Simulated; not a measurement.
# What PBEsol and HSE06 cost for Al32CP31

The system is a supercell of composition Al32CP31 with a charge of +1 per cell. A run at the HSE06 level (64 atoms, 1×1×1 shifted k mesh) finished in 17 s, on one NVIDIA GB200 GPU and 8 threads of an Arm Neoverse V2.

Cell: 64 atoms, edges of 10.940 Å, angles of 90°, 20.46 Å³ per atom. Single point with forces, populations and analysis of states, run with an electronic-structure code. Settings: plane waves to 420 eV with PAW; a 1×1×1 shifted k mesh; no spin polarisation; symmetry off. HSE06 took 17 s on one NVIDIA GB200 GPU and 8 threads of an Arm Neoverse V2. Result: largest force 0.070 eV/Å.

At one k point in this cell, the results of HSE06 may be off.

Starting cell: 64 atoms, edges of 10.940 Å, angles of 90°, 20.46 Å³ per atom. Its atoms' positions may differ from those above. Relaxation of the atoms, computed with an electronic-structure code. Further output: populations. Settings: plane waves to 420 eV with PAW; a 1×1×1 shifted k mesh; no spin polarisation; symmetry off. PBEsol took 4.3 s on one NVIDIA GB200 GPU and 8 threads of an Arm Neoverse V2. Result: no gap.

The HSE06 run was launched with `dft run in.yaml --threads 8 --pin off --max-ram 118750MiB --runs-dir r --events-out ev --progress --plain --backend cuda --devices 0, --max-vram 170GiB`.

Each time is the wall time of a single run on a host shared with other jobs, which makes it rough. Other jobs may have used the GPU too. The program was a development build of December 2026, and later builds may differ in speed. The 1×1×1 mesh is coarse, and a denser one would cost more. Results belong to these settings; their convergence is not shown here.
